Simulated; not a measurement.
# Ga12AlO18: results and run times by method

The system is a supercell of composition Ga12AlO18. A run at the HSE06 level (31 atoms, 1×1×1 shifted k mesh) finished in 34 s, on 8 threads of an Intel Xeon 6975P-C (Granite Rapids), building on an earlier run. Every run below took under a minute.

Cell: 31 atoms, edges of 9.250, 5.877 and 6.416 Å, angles of 103.3°, 103.9° and 90°, 10.61 Å³ per atom. Single points with forces, run with an electronic-structure code. Settings: a 1×1×1 shifted k mesh; spin-polarised; total moment held. Each run used 8 threads of an Intel Xeon 6975P-C (Granite Rapids).
- PBE (plane waves to 550 eV with PAW (an earlier set)): 3.1 s; gap 0.75 eV, largest force 0.024 eV/Å, net moment 1.00 μB
- r²SCAN (plane waves to 500 eV with PAW (an earlier set)): 4.7 s; gap 1.27 eV, largest force 0.353 eV/Å, net moment 1.00 μB
- HSE06 (plane waves to 420 eV with PAW (an earlier set); started from an earlier run; also populations, field gradients and analysis of states): 34 s; gap 1.96 eV, largest force 0.417 eV/Å, net moment 1.00 μB

No ratio to PBE is drawn for r²SCAN or HSE06, since the runs differ in settings. At one k point in this cell, the results of HSE06 may be off.

The HSE06 run was launched with `dft run input.yaml --threads 8 --pin off --max-ram 19783MiB --backend cpu --events-out ev --progress --plain --runs-dir out`.

Each time is the wall time of a single run on a host shared with other jobs, which makes it rough. The program was a development build of December 2026, and later builds may differ in speed. With spin, its times can include a search for a lower state. Gaps lie between the cell's highest filled and lowest empty level on the k mesh. The 1×1×1 mesh is coarse, and a denser one would cost more. The results hold for the settings shown, and need not be converged.
